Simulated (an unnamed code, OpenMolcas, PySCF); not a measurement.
How long does CCSD(T) take for SiH3O?

SiH3O has 5 atoms, and is taken here with a charge of +1 and with spin multiplicity 1. A run at the CCSD(T)/cc-pVDZ level (47 basis functions) needed 3.8 s in the unnamed code, on 1 thread of an Arm Neoverse V2.

Neighbour distances: Si–O 1.66 Å, Si–H 1.49 Å. Single points, run with the unnamed code. Settings: cc-pVDZ (47 functions). Each one ran with 1 thread of an Arm Neoverse V2.

Method   Energy (hartree)  Correlation energy (hartree)  Wall time  Notes
PBE      −365.80790        –                             13 s       unrestricted
r²SCAN   −365.97144        –                             24 s       unrestricted
HF       −365.08858        –                             2.2 s      unrestricted
B3LYP    −366.05333        –                             6.0 s      unrestricted
PBE0     −365.82220        –                             9.5 s      unrestricted
ωB97M-V  −365.96371        –                             43 s       unrestricted
B2PLYP   −365.82850        –                             10 s       6 frozen orbitals; unrestricted
MP2      −365.30226        −0.21367                      2.7 s      6 frozen orbitals; unrestricted; also forces
RPA@PBE  −365.52893        −0.50391                      17 s       6 frozen orbitals; unrestricted
CCSD(T)  −365.35719        −0.34070                      3.8 s      6 frozen orbitals

No ratio to PBE is drawn for the higher levels, because of different settings or searches for a lower state. ⟨S²⟩ of the unrestricted determinant reaches 1.03, against 0.00 for a pure spin state. The T1 diagnostic reaches 0.096, so coupled cluster is less dependable here than usual.

Another geometry was used too. Neighbour distances: Si–O 1.53 Å, Si–H 1.49 to 1.50 Å. Single points, computed with the unnamed code. Settings: STO-3G (17 functions). Hardware for each run: 1 thread of an Arm Neoverse V1.

Method   Energy (hartree)  Wall time  Notes
PBE      −361.40181        2.8 s
full CI  −360.88681        2.7 s      6 frozen orbitals

No cost ratio is given, because of searches for a lower state.

The geometry is the same as just above. Single points, run with PySCF 2.14.0. Settings: STO-3G (17 functions). Each run used 1 thread of an Arm Neoverse V1.

Method   Energy (hartree)  Correlation energy (hartree)  HOMO–LUMO gap (eV)  Notes
B3LYP    −361.63479        –                             0.95
B2PLYP   −361.39567        –                             –                   6 frozen orbitals
MP2      −360.81505        −0.08346                      –                   6 frozen orbitals
CISD     −360.85696        −0.12537                      –                   6 frozen orbitals
CCSD(T)  −360.87950        −0.14791                      –                   6 frozen orbitals

On like hardware and at like settings, B2PLYP took about as long as B3LYP. No ratio to B3LYP is drawn for MP2, CISD or CCSD(T), because of a very short run. MP2 gives 56 % of the correlation energy of CCSD(T). The T1 diagnostic reaches 0.060, so coupled cluster is less dependable here than usual.

The geometry is the same as just above. Single points, computed with OpenMolcas 26.06. Settings: STO-3G (17 functions). Each run used 1 thread of an Arm Neoverse V2.

Method   Energy (hartree)  Correlation energy (hartree)  HOMO–LUMO gap (eV)  Notes
PBE      −361.39703        –                             1.68
r²SCAN   −361.58344        –                             1.22
HF       −360.73159        –                             9.72
PBE0     −361.43965        –                             1.46
B2PLYP   −361.39567        –                             –                   6 frozen orbitals
MP2      −360.81505        −0.08346                      –                   6 frozen orbitals
CISD     −360.85696        −0.12537                      –                   6 frozen orbitals
CCSD(T)  −360.87950        −0.14791                      –                   6 frozen orbitals

MP2 gives 56 % of the correlation energy of CCSD(T).

The CCSD(T)/cc-pVDZ run was launched with:
    dft run in.yaml --threads 1 --pin off --events-out ev --progress --plain --max-ram 2393MiB

Each time is the wall time of a single run on a shared host, where other jobs can slow it. The times of the unnamed code are those of a development build of December 2026. Unless noted, its times include a search for a lower state from other starts. Results belong to these settings; their convergence is not shown here.
